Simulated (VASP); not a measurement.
# BSi16C14: results and run times by method

The system is a supercell of composition BSi16C14 with a charge of −1 per cell. A run at the HSE06 level (31 atoms, 1×1×1 shifted k mesh) finished in 3.0 min in VASP, with 1 MPI rank on an AMD EPYC (Zen 5). Every run below took under ten minutes.

Cell: 31 atoms, edges of 6.188, 6.188 and 10.129 Å, angles of 90°, 90° and 120°, 10.83 Å³ per atom. Single points with forces and stress, run with VASP 6.6.1. Settings: a 1×1×1 shifted k mesh; no spin polarisation.
- PBE (plane waves to 520 eV with PAW (B, C, Si); also fields on a grid): 5.5 min with 1 MPI rank on an Intel Xeon Platinum 8481C (Sapphire Rapids); largest force 1.247 eV/Å
- r²SCAN (plane waves to 580 eV with PAW (B, C, Si); symmetry off): 3.5 min with 1 MPI rank on an AMD EPYC (Zen 5); largest force 0.226 eV/Å
- HSE06 (plane waves to 520 eV with PAW (B, C, Si); PRECFOCK = Fast; symmetry off; also fields on a grid): 3.0 min with 1 MPI rank on an AMD EPYC (Zen 5); largest force 0.213 eV/Å

No ratio to PBE is drawn for r²SCAN or HSE06, since the runs differ in hardware and settings. The times of r²SCAN and HSE06 include a first step with PBE, which took 64 s and 53 s.

Each step of the HSE06 run was launched with `mpirun -np 1 vasp_std > vasp.out`.

Times are wall-clock times, each measured once on a shared host, where other jobs can slow it. The 1×1×1 mesh is coarse, and a denser one would cost more. The results hold for the settings shown, and need not be converged.
